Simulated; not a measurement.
# The cost of calculations on CdO

The system is a crystal of composition CdO. A run at the HSE06 level (4 atoms, 6×6×4 k mesh) finished in 41 s, on 2 threads of an Intel Xeon 6975P-C (Granite Rapids).

Cell: 4 atoms, space group P6_3/mmc, edges of 3.261, 3.261 and 5.737 Å, angles of 90°, 90° and 120°, 13.21 Å³ per atom. Single points with forces, stress and bands on a path, run with an electronic-structure code. Settings: no spin polarisation. Each run used 2 threads of an Intel Xeon 6975P-C (Granite Rapids).

| Method | Basis | k mesh | Gap (eV) | Pressure (GPa) | Wall time |
| --- | --- | --- | --- | --- | --- |
| PBE | PAW, 420 eV | 12×12×4 | none | 5.5 | 2.4 s |
| r²SCAN | PAW, 500 eV | 12×12×4 | none | 0.0 | 3.5 s |
| HSE06 | PAW, 420 eV | 6×6×4 | 0.72 | −0.1 | 41 s |
| PBE0 | PAW, 420 eV | 6×6×4 | 1.38 | −0.2 | 45 s |

No ratio to PBE is drawn for r²SCAN, HSE06 or PBE0, since the runs differ in settings.

The starting cell is the same as above. Relaxation of cell and atoms, computed with an electronic-structure code. Settings: plane waves to 420 eV with PAW; a 6×6×4 k mesh; no spin polarisation. HSE06 took 70 s on 2 threads of an Intel Xeon 6975P-C (Granite Rapids). Result: relaxed volume 13.20 Å³/atom, gap 0.72 eV.

Starting cell: 4 atoms, space group P6_3/mmc, edges of 3.311, 3.311 and 5.801 Å, angles of 90°, 90° and 120°, 13.77 Å³ per atom. Relaxations of cell and atoms, computed with an electronic-structure code. Settings: a 12×12×4 k mesh; no spin polarisation. Each one ran with 2 threads of an Intel Xeon 6975P-C (Granite Rapids).

| Method | Basis | Relaxed volume (Å³/atom) | Gap (eV) | Wall time |
| --- | --- | --- | --- | --- |
| PBEsol | PAW, 420 eV | 13.10 | none | 7.9 s |
| r²SCAN | PAW, 500 eV | 13.21 | none | 15 s |

No cost ratio is given, since the runs differ in settings.

The HSE06 (single point) run was launched with `dft run input.yaml --threads 2 --pin off --max-ram 2211MiB --backend cpu --events-out ev --progress --plain --runs-dir out`.

Times are wall-clock times, each measured once on a shared host, where other jobs can slow it. The program was a development build of December 2026, and later builds may differ in speed. Gaps are read on the k mesh, which can miss the band edges. Results belong to these settings; their convergence is not shown here.
